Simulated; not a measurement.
# What HF and r²SCAN cost for CH5LiOSi2

CH5LiOSi2 (SMILES [Li][Si](=C)O[SiH3]) has 10 atoms, and is taken here as neutral and with spin multiplicity 1. A run at the r²SCAN-D4/def2-SVP level (98 basis functions) needed 1.9 s, on 2 threads of an Arm Neoverse V2. Every run below took under ten seconds.

Neighbour distances include: Si–O 1.57 to 1.73 Å, Si–C 1.76 Å, Li–Si 2.43 Å, Si–H 1.45 to 1.49 Å. Single points, run with an electronic-structure code. Hardware for each run: 2 threads of an Arm Neoverse V2.
- r²SCAN-D4 (def2-SVP, 98 functions; no search from other starts): 1.9 s; energy −702.45157 hartree
- HF (STO-3G, 38 functions): 0.16 s; energy −692.61912 hartree

No cost ratio is given, since the runs differ in settings.

The r²SCAN-D4/def2-SVP run was launched with `dft run input.yaml --threads 2 --pin off --max-ram 4350MiB --events-out events.jsonl --progress --plain --runs-dir runs`.

Each time is the wall time of a single run on a shared host, where other jobs can slow it. The times of the program are those of a development build of December 2026. Unless noted, its times include a search for a lower state from other starts. Results belong to these settings; their convergence is not shown here.
